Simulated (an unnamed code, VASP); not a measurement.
# How long does HSE06 take for Cd4Sn4Te4?

The system is an interface cell of composition Cd4Sn4Te4. A run at the HSE06 level (12 atoms, 4×3×1 k mesh) took 2.7 min in the unnamed code, on 7 threads of an Arm Neoverse V2.

Cell: 12 atoms, edges of 4.589, 6.489 and 13.897 Å, angles of 90°. Single point with forces, populations and analysis of states, computed with the unnamed code. Settings: plane waves to 420 eV with PAW; a 4×3×1 k mesh; no spin polarisation. HSE06 took 2.7 min on 7 threads of an Arm Neoverse V2. Result: gap 0.63 eV, largest force 0.185 eV/Å.

The cell is the same as above. Single point with forces, stress and fields on a grid, computed with VASP 6.6.1. Settings: plane waves to 400 eV with PAW (Cd, Sn_d, Te); a 6×4×2 k mesh; no spin polarisation; PBEsol. Result: no gap, largest force 0.015 eV/Å.

Times are wall-clock times, each measured once on a host shared with other jobs, which makes it rough. The unnamed code was a development build of December 2026, and later builds may differ in speed. Gaps lie between the cell's highest filled and lowest empty level on the k mesh. The results hold for the settings shown, and need not be converged.
